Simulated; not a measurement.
# The cost of calculations on CH3OSi

CH3OSi has 6 atoms, and is taken here as neutral and with spin multiplicity 2. A run at the CCSD(T)/def2-TZVPP level (146 basis functions) finished in 60 s, on 2 threads of an Arm Neoverse V1.

Neighbour distances include: Si–O 1.67 Å, Si–C 1.82 Å, C–O 1.47 Å, Si–H 1.50 Å. Single points, run with an electronic-structure code. Settings: def2-TZVPP (146 functions); unrestricted. Each run used 2 threads of an Arm Neoverse V1.

| Method | Energy (hartree) | Correlation energy (hartree) | Wall time | Notes |
| --- | --- | --- | --- | --- |
| PBE-D4 | −404.33448 | – | 2.3 s |  |
| r²SCAN-D4 | −404.52464 | – | 6.0 s |  |
| B3LYP-D4 | −404.63634 | – | 3.1 s |  |
| PBE0-D4 | −404.36071 | – | 3.4 s |  |
| ωB97M-V | −404.54255 | – | 12 s |  |
| CCSD(T) | −403.94228 | −0.54641 | 60 s | 7 frozen orbitals |

No ratio to PBE-D4 is drawn for the higher levels, because of different settings or searches for a lower state.

The CCSD(T) run was launched with `dft run in.yaml --threads 2 --pin off --events-out ev --progress --plain --max-ram 4352MiB`.

Times are wall-clock times, each measured once on a shared host, where other jobs can slow it. The times of the program are those of a development build of December 2026. Unless noted, its times include a search for a lower state from other starts. The results hold for the settings shown, and need not be converged.
